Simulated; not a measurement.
C2H8AlNO2: results and run times by method

C2H8AlNO2 has 14 atoms, and is taken here with a charge of +1 and with spin multiplicity 2. A run at the CCSD(T)/def2-TZVPP level (309 basis functions) took 29 s, on one NVIDIA H100 GPU and 2 threads of an AMD EPYC 7R13 (Zen 3). Every run below took under a minute.

Neighbour distances include: Al–O 1.69 Å, Al–N 1.77 Å, C–N 1.44 Å, O–H 0.95 to 0.96 Å. Single points, computed with an electronic-structure code. Settings: unrestricted. Each one ran with one NVIDIA H100 GPU and 2 threads of an AMD EPYC 7R13 (Zen 3).

Method     Basis                       Energy (hartree)  Correlation energy (hartree)  Wall time  Notes
PBE-D4     def2-TZVPP (309 functions)  −528.16034        –                             11 s
r²SCAN-D4  def2-TZVPP (309 functions)  −528.45476        –                             6.0 s
B3LYP-D4   def2-TZVPP (309 functions)  −528.67102        –                             4.1 s
PBE0-D4    def2-TZVPP (309 functions)  −528.19495        –                             3.9 s
ωB97M-V    def2-TZVPP (309 functions)  −528.49649        –                             6.5 s
B2PLYP     def2-TZVPP (309 functions)  −528.29686        –                             4.9 s      10 frozen orbitals
MP2        def2-QZVPP (595 functions)  −527.66883        −1.14835                      6.5 s      10 frozen orbitals
CCSD(T)    def2-TZVPP (309 functions)  −527.65361        −1.15433                      29 s       10 frozen orbitals

No ratio to PBE-D4/def2-TZVPP is drawn for the higher levels, because of different settings or searches for a lower state.

The CCSD(T)/def2-TZVPP run was launched with:
    dft run in.yaml --threads 2 --pin off --events-out ev --progress --plain --max-ram 31744MiB --backend cuda --devices 0, --max-vram 18GiB

Each time is the wall time of a single run on a host shared with other jobs, which makes it rough. Other jobs may have used the GPU too. The times of the program are those of a development build of December 2026. Unless noted, its times include a search for a lower state from other starts. Results belong to these settings; their convergence is not shown here.
